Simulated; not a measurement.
# CuZn2GaTe4 at 4 levels of theory: results, times and hardware

The system is a crystal of composition CuZn2GaTe4. A run at the HSE06 level (8 atoms, 4×4×4 k mesh) needed 5.7 min, on 4 threads of an Arm Neoverse V2. Every run below took under ten minutes.

Cell: 8 atoms, space group I-42m, edges of 7.426 Å, angles of 131.7°, 131.7° and 70.7°, 27.94 Å³ per atom. Single points with forces, stress and bands on a path, run with an electronic-structure code. Settings: no spin polarisation. Each run used 4 threads of an Arm Neoverse V2.
- PBE (plane waves to 420 eV with PAW; 6×6×6 mesh): 33 s; gap 0.69 eV, pressure 1.6 GPa, largest force 0.082 eV/Å
- r²SCAN (plane waves to 500 eV with PAW; 6×6×6 mesh): 33 s; gap 1.13 eV, pressure 0.0 GPa, largest force 0.001 eV/Å
- HSE06 (plane waves to 420 eV with PAW; 4×4×4 mesh): 5.7 min; gap 1.70 eV, pressure 0.6 GPa, largest force 0.142 eV/Å
- PBE0 (plane waves to 420 eV with PAW; 4×4×4 mesh): 5.6 min; gap 2.30 eV, pressure 0.5 GPa, largest force 0.155 eV/Å

No ratio to PBE is drawn for r²SCAN, HSE06 or PBE0, since the runs differ in settings.

Starting cell: 8 atoms, space group I-42m, edges of 7.510 Å, angles of 131.8°, 131.8° and 70.6°, 28.87 Å³ per atom. Relaxation of cell and atoms, run with an electronic-structure code. Further output: fields on a grid. Settings: plane waves to 500 eV with PAW; a 6×6×6 k mesh; no spin polarisation. r²SCAN took 2.3 min on 4 threads of an Arm Neoverse V2. Result: relaxed volume 27.94 Å³/atom, gap 1.13 eV.

The HSE06 run was launched with `dft run input.yaml --threads 4 --pin off --max-ram 5529MiB --backend cpu --events-out ev --progress --plain --runs-dir out`.

Times are wall-clock times, each measured once on a host shared with other jobs, which makes it rough. The program was a development build of December 2026, and later builds may differ in speed. Gaps are read on the k mesh, which can miss the band edges. Results belong to these settings; their convergence is not shown here.
